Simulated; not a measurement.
# The cost of calculations on CaI2

The system is a crystal of composition CaI2. A relaxation of cell and atoms at the r²SCAN level (6 atoms, 4×4×6 k mesh) took 5.9 min, on 1 thread of an Arm Neoverse V2. Every run below took under ten minutes.

Starting cell: 6 atoms, space group Pnnm, edges of 7.052, 7.321 and 4.685 Å, angles of 90°, 40.31 Å³ per atom. Relaxation of cell and atoms, run with an electronic-structure code. Settings: plane waves to 500 eV with PAW; a 4×4×6 k mesh; no spin polarisation. r²SCAN took 5.9 min on 1 thread of an Arm Neoverse V2. Result: relaxed volume 41.79 Å³/atom, gap 3.99 eV.

Starting cell: 6 atoms, space group Pnnm, edges of 7.186, 7.587 and 4.680 Å, angles of 90°, 42.52 Å³ per atom. Relaxation of cell and atoms, computed with an electronic-structure code. Settings: plane waves to 420 eV with PAW; a 4×4×6 k mesh; no spin polarisation. PBE took 1.7 min on 1 thread of an Intel Xeon Platinum 8259CL (Cascade Lake). Result: relaxed volume 42.66 Å³/atom, gap 3.53 eV.

The r²SCAN run was launched with `dft run input.yaml --threads 1 --pin off --max-ram 2560MiB --backend cpu --events-out ev --progress --plain --runs-dir out`.

Times are wall-clock times, each measured once on a shared host, where other jobs can slow it. The times of the program are those of a development build of December 2026. Gaps are read on the k mesh, which can miss the band edges. The results hold for the settings shown, and need not be converged.
